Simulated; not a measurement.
# Timings for CH3AlClMg: HF and r²SCAN

CH3AlClMg has 7 atoms, and is taken here with a charge of −1 and with spin multiplicity 1. A run at the r²SCAN-D4/def2-SVPD level (116 basis functions) finished in 2.0 s, on 2 threads of an Arm Neoverse V2.

Neighbour distances: Mg–Al 2.58 Å, C–Cl 1.82 Å, Al–C 2.16 Å, C–H 1.11 Å. No bond of normal length joins CH2AlClMg and H, which come within 2.57 Å. Single points, computed with an electronic-structure code. Each one ran with 2 threads of an Arm Neoverse V2.
- r²SCAN-D4 (def2-SVPD, 116 functions; no search from other starts): 2.0 s; energy −942.14430 hartree
- HF (STO-3G, 35 functions): 0.10 s; energy −929.40940 hartree

No ratio is drawn from the two times, since the runs differ in settings.

The r²SCAN-D4/def2-SVPD run was launched with `dft run input.yaml --threads 2 --pin off --max-ram 4350MiB --events-out events.jsonl --progress --plain --runs-dir runs`.

Times are wall-clock times, each measured once on a host shared with other jobs, which makes it rough. The program was a development build of December 2026, and later builds may differ in speed. Unless noted, its times include a search for a lower state from other starts. The results hold for the settings shown, and need not be converged.
